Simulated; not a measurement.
# How long does CCSD(T) take for NaN2?

NaN2 has 3 atoms, and is taken here with a charge of +1 and with spin multiplicity 1. A run at the CCSD(T)/def2-TZVPPD level (109 basis functions) finished in 1.9 s, on 2 threads of an Arm Neoverse V2. Every run below took under ten seconds.

Neighbour distances: Na–N 2.46 Å, N–N 1.09 Å. Single points, run with an electronic-structure code. Each run used 2 threads of an Arm Neoverse V2.

| Method | Basis | Energy (hartree) | Correlation energy (hartree) | HOMO–LUMO gap (eV) | Wall time | Notes |
| --- | --- | --- | --- | --- | --- | --- |
| BLYP-D4 | def2-TZVPPD (109 functions) | −271.65861 | – | – | 0.75 s |  |
| PBE-D4 | def2-TZVPPD (109 functions) | −271.43085 | – | – | 0.70 s |  |
| B97M-V | def2-TZVPPD (109 functions) | −271.61269 | – | – | 2.4 s |  |
| r²SCAN-D4 | def2-TZVPPD (109 functions) | −271.58097 | – | – | 1.3 s |  |
| B3LYP-D4 | def2-TZVPPD (109 functions) | −271.68107 | – | – | 0.95 s |  |
| PBE0-D4 | def2-TZVPPD (109 functions) | −271.44190 | – | 11.42 | 0.80 s |  |
| ωB97M-V | def2-TZVPPD (109 functions) | −271.63415 | – | – | 2.7 s |  |
| B2PLYP | def2-TZVPPD (109 functions) | −271.53194 | – | – | 1.2 s | 3 frozen orbitals |
| MP2 | def2-QZVPPD (184 functions) | −271.26322 | −0.58131 | – | 1.6 s | 3 frozen orbitals |
| CCSD(T) | def2-TZVPPD (109 functions) | −271.22798 | −0.55688 | – | 1.9 s | 3 frozen orbitals |

On like hardware and at like settings, ωB97M-V/def2-TZVPPD took about 1.1 times as long as B97M-V/def2-TZVPPD, B2PLYP/def2-TZVPPD about 0.52 times and CCSD(T)/def2-TZVPPD about 0.81 times. A ratio under one can come from fewer iterations or a quieter host. No ratio to B97M-V/def2-TZVPPD is drawn for B3LYP-D4/def2-TZVPPD, PBE0-D4/def2-TZVPPD or MP2/def2-QZVPPD, because of different settings or a very short run.

The CCSD(T)/def2-TZVPPD run was launched with `dft run in.yaml --threads 2 --pin off --events-out ev --progress --plain --max-ram 5222MiB`.

Each time is the wall time of a single run on a shared host, where other jobs can slow it. The program was a development build of December 2026, and later builds may differ in speed. Unless noted, its times include a search for a lower state from other starts. Results belong to these settings; their convergence is not shown here.
